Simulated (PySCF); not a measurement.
What CAM-B3LYP and PBE0 cost for C6H3F3

C6H3F3 (SMILES C=C=CC#CC(F)(F)F) has 12 atoms, and is taken here as neutral and with spin multiplicity 1. An NMR calculation at the PBE0/pcSseg-1 level (168 basis functions) took 41 s in PySCF, on 1 thread of an Intel Xeon at 2.5 GHz. Every run below took under five minutes.

Neighbour distances: C–F 1.33 Å, C–C 1.21 to 1.46 Å, C–H 1.10 Å. TDDFT calculation with polarisability, computed with PySCF 2.14.0 (with in-house routines). Settings: def2-SVPD (213 functions); density fitting; continuum solvent, dichloromethane. CAM-B3LYP (6 singlets) took 74 s on 1 thread of an Intel Xeon at 2.5 GHz. Result: lowest singlet excitation 5.43 eV, HOMO–LUMO gap 8.56 eV.

The geometry is the same as above. NMR calculation with field gradients, computed with PySCF 2.14.0 (with in-house routines). Settings: pcSseg-1 (168 functions); density fitting; continuum solvent, dichloromethane. PBE0 took 41 s on 1 thread of an Intel Xeon at 2.5 GHz. Result: mean C shielding 69.9 ppm, mean H shielding 25.44 ppm, HOMO–LUMO gap 6.22 eV.

Times are wall-clock times, each measured once on a shared host, where other jobs can slow it. The results hold for the settings shown, and need not be converged.
